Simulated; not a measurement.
# RhAl2 at 2 levels of theory: results, times and hardware

The system is a crystal of composition RhAl2. A relaxation of cell and atoms at the r²SCAN level (3 atoms, 18×18×18 k mesh) needed 2.9 min, on 1 thread of an Arm Neoverse V2. Every run below took under five minutes.

Starting cell: 3 atoms, space group I4/mmm, edges of 4.732 Å, angles of 141.8°, 141.8° and 55.2°, 13.43 Å³ per atom. Relaxation of cell and atoms, computed with an electronic-structure code. Settings: plane waves to 500 eV with PAW; an 18×18×18 k mesh; no spin polarisation. r²SCAN took 2.9 min on 1 thread of an Arm Neoverse V2. Result: relaxed volume 13.95 Å³/atom, no gap.

Starting cell: 3 atoms, space group I4/mmm, edges of 4.722 Å, angles of 141.7°, 141.7° and 55.3°, 13.40 Å³ per atom. Relaxation of cell and atoms, computed with an electronic-structure code. Settings: plane waves to 420 eV with PAW; an 18×18×18 k mesh; no spin polarisation. PBEsol took 70 s on 1 thread of an Arm Neoverse V2. Result: relaxed volume 13.92 Å³/atom, no gap.

The r²SCAN run was launched with `dft run input.yaml --threads 1 --pin off --max-ram 2560MiB --backend cpu --events-out ev --progress --plain --runs-dir out`.

Times are wall-clock times, each measured once on a shared host, where other jobs can slow it. The program was a development build of December 2026, and later builds may differ in speed. Results belong to these settings; their convergence is not shown here.
